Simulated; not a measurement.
# What HF and r²SCAN cost for C2H9AlO2

C2H9AlO2 has 14 atoms, and is taken here as neutral and with spin multiplicity 1. A run at the r²SCAN-D4/def2-SVP level (119 basis functions) finished in 1.9 s, on 2 threads of an Intel Xeon Platinum 8259CL (Cascade Lake). Every run below took under ten seconds.

Neighbour distances include: Al–O 1.65 Å, C–O 1.38 to 1.39 Å, Al–H 1.53 to 1.54 Å, O–H 0.97 Å. No bond of normal length joins CH4 and CH5AlO2, which come within 2.53 Å. Single points, run with an electronic-structure code. Each run used 2 threads of an Intel Xeon Platinum 8259CL (Cascade Lake).
- r²SCAN-D4 (def2-SVP, 119 functions; no search from other starts): 1.9 s; energy −474.11205 hartree, HOMO–LUMO gap 5.93 eV
- HF (STO-3G, 38 functions): 0.28 s; energy −466.73136 hartree

No ratio is drawn from the two times, since the runs differ in settings.

The r²SCAN-D4/def2-SVP run was launched with `dft run input.yaml --threads 2 --pin off --max-ram 5220MiB --events-out events.jsonl --progress --plain --runs-dir runs`.

Each time is the wall time of a single run on a shared host, where other jobs can slow it. The times of the program are those of a development build of December 2026. Unless noted, its times include a search for a lower state from other starts. Results belong to these settings; their convergence is not shown here.
